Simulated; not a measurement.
# What PBE and r²SCAN cost for ZrPbF6

The system is a crystal of composition ZrPbF6. A run at the r²SCAN level (16 atoms, 4×4×4 k mesh) needed 32 s, on 1 thread of an Intel Xeon 6975P-C (Granite Rapids). Every run below took under a minute.

Cell: 16 atoms, space group Cmme, edges of 6.766, 6.766 and 5.310 Å, angles of 90°, 90° and 112.4°, 14.05 Å³ per atom. Single points with forces and stress, run with an electronic-structure code. Settings: a 4×4×4 k mesh; no spin polarisation.

| Method | Basis | Gap (eV) | Pressure (GPa) | Largest force (eV/Å) | Wall time | Hardware | Notes |
| --- | --- | --- | --- | --- | --- | --- | --- |
| PBE | PAW, 420 eV | 5.13 | 3.7 | 0.101 | 25 s | 1 thread, Arm Neoverse V1 |  |
| r²SCAN | PAW, 500 eV | 5.65 | 0.1 | 0.066 | 32 s | 1 thread, Intel Xeon 6975P-C (Granite Rapids) | also populations and field gradients |

No ratio is drawn from the two times, since the runs differ in hardware and settings.

The r²SCAN run was launched with `dft run input.yaml --threads 1 --pin off --max-ram 2560MiB --backend cpu --events-out ev --progress --plain --runs-dir out`.

Each time is the wall time of a single run on a host shared with other jobs, which makes it rough. The program was a development build of December 2026, and later builds may differ in speed. Gaps are read on the k mesh, which can miss the band edges. The results hold for the settings shown, and need not be converged.
